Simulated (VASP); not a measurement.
# The cost of calculations on Re9C8

The system is an interface cell of composition Re9C8. A run at the r²SCAN level (17 atoms, 9×9×1 k mesh) took 69 min in VASP, with 1 MPI rank on an AMD EPYC (Zen 5).

Cell: 17 atoms, edges of 4.736, 4.736 and 21.309 Å, angles of 90°, 90° and 120°. Single point with forces and stress, run with VASP 6.6.1. Settings: plane waves to 520 eV with PAW (C, Re); a 9×9×1 k mesh; no spin polarisation. PBEsol-D3(BJ) took 24 min with 1 MPI rank on an AMD EPYC (Zen 5). Result: no gap, largest force 0.037 eV/Å.

Another structure of this composition: 17 atoms, edges of 4.911, 4.911 and 21.352 Å, angles of 90°, 90° and 120°. Single point with forces and stress, computed with VASP 6.6.1. Settings: plane waves to 580 eV with PAW (C, Re); a 9×9×1 k mesh; no spin polarisation. r²SCAN took 69 min with 1 MPI rank on an AMD EPYC (Zen 5). Result: no gap, largest force 0.041 eV/Å.

The time of r²SCAN includes a first step with PBE, which took 27 min.

Each step of the r²SCAN run was launched with `mpirun -np 1 vasp_std > vasp.out`.

Each time is the wall time of a single run on a host shared with other jobs, which makes it rough. The results hold for the settings shown, and need not be converged.
